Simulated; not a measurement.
# C7H9S at 4 levels of theory: results, times and hardware

C7H9S (SMILES CCc1cccc[s+]1) has 17 atoms, and is taken here with a charge of +1 and with spin multiplicity 1. A run at the CCSD(T)/def2-SVP level (161 basis functions) took 59 s, on 4 threads of an Arm Neoverse V1. Every run below took under a minute.

Neighbour distances: C–S 1.71 to 1.72 Å, C–C 1.39 to 1.54 Å, C–H 1.10 to 1.11 Å. Single points, run with an electronic-structure code. Hardware for each run: 4 threads of an Arm Neoverse V1.

| Method | Basis | Energy (hartree) | Correlation energy (hartree) | HOMO–LUMO gap (eV) | Wall time | Notes |
| --- | --- | --- | --- | --- | --- | --- |
| PBE0 | def2-SVPD (239 functions) | −669.32189 | – | 5.34 | 9.3 s | also forces |
| MP2 | def2-TZVPP (385 functions) | −669.00765 | −1.29560 | – | 17 s | 12 frozen orbitals |
| CCSD(T) | def2-SVP (161 functions) | −668.45078 | −1.17498 | – | 59 s | 12 frozen orbitals |

No ratio to PBE0/def2-SVPD is drawn for MP2/def2-TZVPP or CCSD(T)/def2-SVP, since the runs differ in settings.

Another geometry was used too. Neighbour distances: C–S 1.70 to 1.71 Å, C–C 1.37 to 1.54 Å, C–H 1.08 to 1.09 Å. Single point, run with an electronic-structure code. Settings: def2-SVP (161 functions); no search from other starts. r²SCAN-D4 took 2.5 s on 4 threads of an Arm Neoverse V1. Result: energy −669.58223 hartree.

The CCSD(T)/def2-SVP run was launched with `dft run input.yaml --threads 4 --pin off --max-ram 7830MiB --events-out events.jsonl --progress --plain --runs-dir runs`.

Times are wall-clock times, each measured once on a host shared with other jobs, which makes it rough. The program was a development build of December 2026, and later builds may differ in speed. Unless noted, its times include a search for a lower state from other starts. The results hold for the settings shown, and need not be converged.
